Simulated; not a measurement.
# What PBE and HSE06 cost for Si3O5

Si3O5 has 8 atoms, and is taken here with a charge of −1 and with spin multiplicity 2. A run at the HSE06-D4/def2-TZVPD level (329 basis functions) needed 28 s, on 4 threads of an Arm Neoverse V2, building on an earlier run.

Neighbour distances: Si–O 1.54 to 1.71 Å. Single points, computed with an electronic-structure code. Settings: def2-TZVPD (329 functions); unrestricted; no search from other starts. Each one ran with 4 threads of an Arm Neoverse V2.

| Method | Energy (hartree) | Wall time | Notes |
| --- | --- | --- | --- |
| PBE-D4 | −1244.33412 | 9.5 s | started from an earlier run |
| HSE06-D4 | −1244.34072 | 28 s | started from an earlier run |
| PBE0-D4 | −1244.37523 | 49 s |  |

No ratio to PBE-D4 is drawn for HSE06-D4 or PBE0-D4, because of different settings or a start from an earlier run. The highest filled level lies above zero in at least one run, where the extra charge is then held only by the finite basis.

The HSE06-D4 run was launched with `dft run in.yaml --threads 4 --pin off --events-out ev --progress --plain --max-ram 4787MiB`.

Each time is the wall time of a single run on a host shared with other jobs, which makes it rough. The times of the program are those of a development build of December 2026. The results hold for the settings shown, and need not be converged.
